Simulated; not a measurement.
# How long does CCSD(T) take for InOCl?

InOCl has 3 atoms, and is taken here as neutral and with spin multiplicity 1. A run at the CCSD(T)/def2-SVP level (58 basis functions) needed 1.1 s, on 1 thread of an Intel Xeon Platinum 8488C (Sapphire Rapids).

Neighbour distances: In–Cl 2.29 Å, In–O 1.84 Å. Single points, computed with an electronic-structure code. Settings: def2-SVP (58 functions); core potential. Each one ran with 1 thread of an Intel Xeon Platinum 8488C (Sapphire Rapids).

| Method | Energy (hartree) | Correlation energy (hartree) | Wall time | Notes |
| --- | --- | --- | --- | --- |
| PBE | −725.08502 | – | 0.66 s |  |
| SVWN5 | −723.02095 | – | 0.40 s |  |
| r²SCAN | −725.34561 | – | 1.5 s |  |
| HF | −723.32295 | – | 0.52 s |  |
| B3LYP | −725.41478 | – | 1.1 s |  |
| CAM-B3LYP | −725.29520 | – | 1.2 s |  |
| PBE0-D4 | −725.10446 | – | 1.1 s |  |
| B2PLYP | −724.85934 | – | 1.7 s | 10 frozen orbitals |
| MP2 | −723.74337 | −0.42042 | 0.62 s | 10 frozen orbitals |
| RPA@PBE | −723.92399 | −0.65028 | 1.4 s | 10 frozen orbitals |
| CCSD(T) | −723.76821 | −0.44527 | 1.1 s | 10 frozen orbitals |

At the same numerical settings on the same kind of machine, PBE0-D4 took about 0.71 times as long as r²SCAN, B2PLYP about 1.2 times and RPA@PBE about as long. A ratio under one can come from fewer iterations or a quieter host. No ratio to r²SCAN is drawn for MP2 or CCSD(T), because of different settings or a very short run. MP2 gives 94 % of the correlation energy of CCSD(T).

The CCSD(T) run was launched with `dft run run.yaml --threads 1 --pin off --max-ram 3480MiB --events-out events.jsonl --progress --plain --runs-dir runs`.

Each time is the wall time of a single run on a shared host, where other jobs can slow it. The times of the program are those of a development build of December 2026. Unless noted, its times include a search for a lower state from other starts. Results belong to these settings; their convergence is not shown here.
